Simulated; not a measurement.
# CH3BrOZn at 11 levels of theory: results, times and hardware

CH3BrOZn (SMILES C[O][Zn][Br]) has 7 atoms, and is taken here as neutral and with spin multiplicity 1. A run at the CCSD(T)/def2-TZVPP level (216 basis functions) needed 3.0 min, on 4 threads of an Arm Neoverse V1. Every run below took under five minutes.

Neighbour distances: Zn–Br 2.22 Å, Zn–O 1.77 Å, C–O 1.40 Å, C–H 1.10 Å. Single points, computed with an electronic-structure code. Each run used 4 threads of an Arm Neoverse V1.

| Method | Basis | Energy (hartree) | Correlation energy (hartree) | HOMO–LUMO gap (eV) | Dipole (D) | Wall time | Notes |
| --- | --- | --- | --- | --- | --- | --- | --- |
| BLYP-D4 | def2-TZVPP (216 functions) | −4468.88246 | – | 3.87 | – | 2.4 s |  |
| revPBE-D4 | def2-TZVPP (216 functions) | −4468.42753 | – | 3.97 | – | 2.4 s |  |
| B97M-V | def2-TZVPP (216 functions) | −4467.95102 | – | 4.43 | – | 13 s |  |
| r²SCAN-D4 | def2-TZVPP (216 functions) | −4468.70606 | – | 4.50 | 1.35 | 6.0 s | also forces |
| HSE06-D4 | def2-TZVPP (216 functions) | −4468.11925 | – | 5.54 | – | 4.6 s |  |
| PBE0-D4 | def2-TZVPP (216 functions) | −4468.12217 | – | 6.32 | – | 4.0 s |  |
| r²SCANh-D4 | def2-TZVPP (216 functions) | −4468.68335 | – | 5.39 | – | 7.5 s |  |
| B2PLYP | def2-TZVPP (216 functions) | −4468.04808 | – | – | – | 6.0 s | 20 frozen orbitals |
| MP2 | def2-QZVPP (393 functions) | −4466.48049 | −1.57086 | – | – | 21 s | 20 frozen orbitals |
| RPA@PBE | def2-TZVPP (216 functions) | −4466.41583 | −1.68427 | – | – | 5.5 s | 20 frozen orbitals |
| CCSD(T) | def2-TZVPP (216 functions) | −4466.00610 | −1.19488 | – | – | 3.0 min | 20 frozen orbitals |

On like hardware and at like settings, B2PLYP/def2-TZVPP took about 2.5 times as long as BLYP-D4/def2-TZVPP, RPA@PBE/def2-TZVPP about 2.3 times and CCSD(T)/def2-TZVPP about 76 times. No ratio to BLYP-D4/def2-TZVPP is drawn for r²SCAN-D4/def2-TZVPP or MP2/def2-QZVPP, since the runs differ in settings.

The CCSD(T)/def2-TZVPP run was launched with `dft run in.yaml --threads 4 --pin off --events-out ev --progress --plain --max-ram 10444MiB`.

Each time is the wall time of a single run on a shared host, where other jobs can slow it. The times of the program are those of a development build of December 2026. Unless noted, its times include a search for a lower state from other starts. The results hold for the settings shown, and need not be converged.
